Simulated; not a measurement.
BNH6 at 3 levels of theory: results, times and hardware

The system is a crystal of composition BNH6. A run at the r²SCAN level (16 atoms, 7×6×7 k mesh) needed 85 s, on 1 thread of an AMD EPYC 7R43 (Zen 3). Every run below took under five minutes.

Cell: 16 atoms, space group P2_1, edges of 4.512, 5.503 and 4.701 Å, angles of 90°, 92.1° and 90°, 7.29 Å³ per atom. Single points with forces and stress, run with an electronic-structure code. Settings: no spin polarisation.

Method  Basis        k mesh  Gap (eV)  Pressure (GPa)  Largest force (eV/Å)  Wall time  Hardware                         Notes
LDA     PAW, 420 eV  6×6×6   5.59      −1.0            0.616                 97 s       4 threads, Arm Neoverse N1       also Bader charges and fields on a grid
PBE     PAW, 420 eV  7×6×7   6.02      1.1             0.172                 46 s       1 thread, AMD EPYC 7R43 (Zen 3)  also populations and field gradients
r²SCAN  PAW, 500 eV  7×6×7   6.51      −1.1            0.489                 85 s       1 thread, AMD EPYC 7R43 (Zen 3)  also populations and field gradients

No ratio to PBE is drawn for r²SCAN, since the runs differ in settings.

The r²SCAN run was launched with:
    dft run input.yaml --threads 1 --pin off --max-ram 2560MiB --backend cpu --events-out ev --progress --plain --runs-dir out

Times are wall-clock times, each measured once on a host shared with other jobs, which makes it rough. The program was a development build of December 2026, and later builds may differ in speed. Gaps are read on the k mesh, which can miss the band edges. Results belong to these settings; their convergence is not shown here.
